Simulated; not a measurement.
# The cost of calculations on K2Br2

K2Br2 has 4 atoms, and is taken here as neutral and with spin multiplicity 1. A run at the CCSD(T)/def2-TZVPP level (162 basis functions) finished in 52 s, on 4 threads of an Arm Neoverse V1, building on an earlier run. Every run below took under a minute.

Neighbour distances: K–Br 3.05 Å, K–K 4.06 Å. Single points, computed with an electronic-structure code. Each run used 4 threads of an Arm Neoverse V1.

| Method | Basis | Energy (hartree) | Correlation energy (hartree) | HOMO–LUMO gap (eV) | Wall time | Notes |
| --- | --- | --- | --- | --- | --- | --- |
| BLYP-D4 | def2-TZVP (162 functions) | −6348.43393 | – | 3.75 | 2.6 s | no search from other starts; started from an earlier run |
| revPBE-D4 | def2-TZVP (162 functions) | −6347.73888 | – | 3.86 | 2.3 s | no search from other starts; started from an earlier run |
| B97M-V | def2-TZVP (162 functions) | −6347.15949 | – | 4.41 | 11 s | no search from other starts; started from an earlier run |
| r²SCAN-D4 | def2-TZVP (162 functions) | −6348.29232 | – | 4.91 | 4.5 s | no search from other starts; started from an earlier run |
| HF | def2-TZVP (162 functions) | −6343.38569 | – | 9.60 | 1.6 s | no search from other starts; started from an earlier run |
| B3LYP | def2-TZVPP (162 functions) | −6348.47562 | – | – | 9.0 s |  |
| PBE0-D4 | def2-TZVP (162 functions) | −6347.45621 | – | 5.67 | 3.7 s | no search from other starts; started from an earlier run |
| r²SCAN0-D4 | def2-TZVP (162 functions) | −6348.29617 | – | 6.26 | 7.0 s | no search from other starts; started from an earlier run |
| PBE-QIDH | def2-TZVP (162 functions) | −6346.64435 | – | – | 6.0 s | 28 frozen orbitals; no search from other starts; started from an earlier run |
| MP2 | def2-TZVP (162 functions) | −6344.26992 | −0.88423 | – | 2.3 s | 28 frozen orbitals; no search from other starts; started from an earlier run |
| RPA@PBE | def2-TZVP (162 functions) | −6344.66643 | −1.31760 | – | 4.1 s | 28 frozen orbitals; no search from other starts; started from an earlier run |
| CCSD(T) | def2-TZVPP (162 functions) | −6344.32389 | −0.93821 | – | 52 s | 28 frozen orbitals; no search from other starts; started from an earlier run |

No ratio to BLYP-D4/def2-TZVP is drawn for the higher levels, because of different settings or a start from an earlier run.

The CCSD(T)/def2-TZVPP run was launched with `dft run in.yaml --threads 4 --pin off --events-out ev --progress --plain --max-ram 3916MiB`.

Times are wall-clock times, each measured once on a shared host, where other jobs can slow it. The program was a development build of December 2026, and later builds may differ in speed. Unless noted, its times include a search for a lower state from other starts. Results belong to these settings; their convergence is not shown here.
